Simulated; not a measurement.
# How long does HSE06 take for Ga4Se3S?

The system is a crystal of composition Ga4Se3S. A run at the HSE06 level (16 atoms, 4×4×1 k mesh) needed 3.2 min, on 4 threads of an Intel Xeon Platinum 8488C (Sapphire Rapids). Every run below took under five minutes.

Cell: 16 atoms, space group Pmn2_1, edges of 7.448, 3.726 and 15.861 Å, angles of 90°, 90° and 120°, 23.82 Å³ per atom. Single points with bands on a path, run with an electronic-structure code. Settings: plane waves to 420 eV with PAW; a 4×4×1 k mesh; no spin polarisation. Each run used 4 threads of an Intel Xeon Platinum 8488C (Sapphire Rapids).
- PBE-D3(BJ) (also forces and stress): 12 s; gap 1.04 eV, pressure 0.1 GPa, largest force 0.022 eV/Å
- HSE06: 3.2 min; gap 1.92 eV

No cost ratio is given, since the runs differ in settings. The gap is 0.88 eV wider with HSE06 than with PBE-D3(BJ).

The HSE06 run was launched with `dft run input.yaml --threads 4 --pin off --max-ram 10240MiB --backend cpu --events-out ev --progress --plain --runs-dir out`.

Each time is the wall time of a single run on a shared host, where other jobs can slow it. The times of the program are those of a development build of December 2026. Gaps are read on the k mesh, which can miss the band edges. Results belong to these settings; their convergence is not shown here.
